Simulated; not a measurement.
Ga6Sb6H18: results and run times by method

Ga6Sb6H18 has 30 atoms, and is taken here as neutral and with spin multiplicity 3, which need not be its ground state. A run at the PBE0-D4/def2-TZVP level (696 basis functions) finished in 37 s, on one NVIDIA H100 GPU and 2 threads of an AMD EPYC 7R13 (Zen 3).

Neighbour distances: Ga–Sb 2.64 to 2.71 Å, Sb–H 1.71 to 1.72 Å, Ga–H 1.58 to 1.59 Å. Single points, run with an electronic-structure code. Settings: def2-TZVP (696 functions); unrestricted; no search from other starts; density fitting; core potential. Hardware for each run: one NVIDIA H100 GPU and 2 threads of an AMD EPYC 7R13 (Zen 3).

Method   Energy (hartree)  Wall time  Notes
PBE-D4   −12999.79574      24 s       started from an earlier run
PBE0-D4  −13000.10584      37 s

No cost ratio is given, since the runs differ in settings. A busy host probably lengthened the runs of PBE-D4 and PBE0-D4.

The PBE0-D4 run was launched with:
    dft run in.yaml --threads 2 --pin off --events-out ev --progress --plain --max-ram 32768MiB --backend cuda --devices 0, --max-vram 18GiB

Times are wall-clock times, each measured once on a shared host, where other jobs can slow it. Other jobs may have used the GPU too. The program was a development build of December 2026, and later builds may differ in speed. The results hold for the settings shown, and need not be converged.
